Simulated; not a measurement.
# What PBE and CCSD(T) cost for As3P

As3P has 4 atoms, and is taken here as neutral and with spin multiplicity 1. A run at the CCSD(T)/def2-TZVPP level (186 basis functions) took 89 s, on 4 threads of an Arm Neoverse V2, building on an earlier run.

Neighbour distances: As–As 2.13 Å, As–P 2.03 Å. No bond of normal length joins AsP and As2, which come within 3.12 Å. Single points, computed with an electronic-structure code. Settings: no search from other starts; started from an earlier run. Hardware for each run: 4 threads of an Arm Neoverse V2.
- PBE-D4 (def2-TZVP, 181 functions; also forces): 1.9 s; energy −7047.85442 hartree, HOMO–LUMO gap 2.01 eV, dipole 0.59 D
- r²SCAN-D4 (def2-TZVP, 181 functions): 4.1 s; energy −7048.94280 hartree, HOMO–LUMO gap 2.21 eV
- LC-ωPBE (def2-TZVP, 181 functions): 2.7 s; energy −7047.91726 hartree, HOMO–LUMO gap 7.39 eV
- PBE0-D4 (def2-TZVP, 181 functions): 3.6 s; energy −7048.05107 hartree, HOMO–LUMO gap 3.42 eV
- r²SCANh-D4 (def2-TZVP, 181 functions): 6.0 s; energy −7048.91839 hartree, HOMO–LUMO gap 2.74 eV
- CCSD(T) (def2-TZVPP, 186 functions; 32 frozen orbitals): 89 s; energy −7044.30197 hartree, correlation energy −0.97075 hartree

No ratio to PBE-D4/def2-TZVP is drawn for the higher levels, since the runs differ in settings.

The CCSD(T)/def2-TZVPP run was launched with `dft run in.yaml --threads 4 --pin off --events-out ev --progress --plain --max-ram 4787MiB`.

Each time is the wall time of a single run on a host shared with other jobs, which makes it rough. The times of the program are those of a development build of December 2026. The results hold for the settings shown, and need not be converged.
